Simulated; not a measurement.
# C2F2I2 at 12 levels of theory: results, times and hardware

C2F2I2 (SMILES FC(I)=C(F)I) has 6 atoms, and is taken here as neutral and with spin multiplicity 1. A run at the CCSD(T)/def2-TZVPP level (224 basis functions) took 6.8 min, on 4 threads of an Arm Neoverse V1. Every run below took under ten minutes.

Neighbour distances: C–I 2.06 Å, C–F 1.32 Å, C–C 1.33 Å. Single points, computed with an electronic-structure code. Hardware for each run: 4 threads of an Arm Neoverse V1.

| Method | Basis | Energy (hartree) | Correlation energy (hartree) | HOMO–LUMO gap (eV) | Wall time | Notes |
| --- | --- | --- | --- | --- | --- | --- |
| BLYP-D4 | def2-TZVPP (224 functions) | −871.25397 | – | 3.13 | 2.4 s | core potential |
| revPBE-D4 | def2-TZVPP (224 functions) | −871.39843 | – | 3.19 | 2.2 s | core potential |
| B97M-V | def2-TZVPP (224 functions) | −871.27873 | – | 3.69 | 11 s | core potential |
| r²SCAN-D4 | def2-TZVPP (224 functions) | −871.48970 | – | 3.53 | 5.5 s | core potential; also forces |
| HF | x2c-TZVPPall (244 functions) | −14500.58976 | – | – | 9.5 s | also forces |
| HSE06-D4 | def2-TZVPP (224 functions) | −871.11805 | – | 4.40 | 5.5 s | core potential |
| PBE0-D4 | def2-TZVPP (224 functions) | −871.13291 | – | 5.17 | 4.6 s | core potential |
| r²SCANh-D4 | def2-TZVPP (224 functions) | −871.45149 | – | 4.27 | 7.5 s | core potential |
| PBE-QIDH | def2-TZVPP (224 functions) | −870.77821 | – | – | 8.0 s | 12 frozen orbitals; core potential |
| MP2 | def2-QZVPP (392 functions) | −870.20125 | −2.20717 | – | 22 s | 12 frozen orbitals; core potential |
| RPA@PBE | def2-TZVPP (224 functions) | −870.33248 | −2.42722 | – | 8.0 s | 12 frozen orbitals; core potential |
| CCSD(T) | def2-TZVPP (224 functions) | −869.77334 | −1.79369 | – | 6.8 min | 12 frozen orbitals; core potential |

With matching settings and hardware, PBE-QIDH/def2-TZVPP took about 3.3 times as long as BLYP-D4/def2-TZVPP, RPA@PBE/def2-TZVPP about 3.3 times and CCSD(T)/def2-TZVPP about 170 times. No ratio to BLYP-D4/def2-TZVPP is drawn for r²SCAN-D4/def2-TZVPP or MP2/def2-QZVPP, since the runs differ in settings.

The CCSD(T)/def2-TZVPP run was launched with `dft run in.yaml --threads 4 --pin off --events-out ev --progress --plain --max-ram 10444MiB`.

Each time is the wall time of a single run on a shared host, where other jobs can slow it. The times of the program are those of a development build of December 2026. Unless noted, its times include a search for a lower state from other starts. The results hold for the settings shown, and need not be converged.
